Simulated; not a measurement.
# InNHOClF: results and run times by method

InNHOClF (SMILES [O][NH][In]([F])[Cl]) has 6 atoms, and is taken here as neutral and with spin multiplicity 2. A run at the MP2/def2-TZVPP level (199 basis functions) took 5.4 s, on 2 threads of an Intel Xeon 6975P-C (Granite Rapids).

Neighbour distances include: In–Cl 2.34 Å, In–F 1.96 Å, In–N 2.11 Å, N–O 1.26 Å. Single points, run with an electronic-structure code. Settings: unrestricted; core potential. Hardware for each run: 2 threads of an Intel Xeon 6975P-C (Granite Rapids).

| Method | Basis | Energy (hartree) | Correlation energy (hartree) | Dipole (D) | Wall time | Notes |
| --- | --- | --- | --- | --- | --- | --- |
| PBE0 | def2-TZVPD (228 functions) | −880.48991 | – | 1.50 | 14 s | also forces |
| MP2 | def2-TZVPP (199 functions) | −879.28885 | −1.12253 | – | 5.4 s | 12 frozen orbitals |
| CCSD(T) | def2-SVP (91 functions) | −878.48289 | −0.77318 | – | 17 s | 12 frozen orbitals |

No ratio to PBE0/def2-TZVPD is drawn for MP2/def2-TZVPP or CCSD(T)/def2-SVP, since the runs differ in settings.

Another geometry was used too. Neighbour distances include: In–Cl 2.37 Å, In–F 2.05 Å, In–N 2.31 Å, N–O 1.23 Å. Single point, computed with an electronic-structure code. Settings: def2-SVP (91 functions); unrestricted; no search from other starts; core potential. r²SCAN-D4 took 2.2 s on 2 threads of an Intel Xeon 6975P-C (Granite Rapids). Result: energy −880.34824 hartree.

The MP2/def2-TZVPP run was launched with `dft run input.yaml --threads 2 --pin off --max-ram 4350MiB --events-out events.jsonl --progress --plain --runs-dir runs`.

Each time is the wall time of a single run on a shared host, where other jobs can slow it. The times of the program are those of a development build of December 2026. Unless noted, its times include a search for a lower state from other starts. Results belong to these settings; their convergence is not shown here.
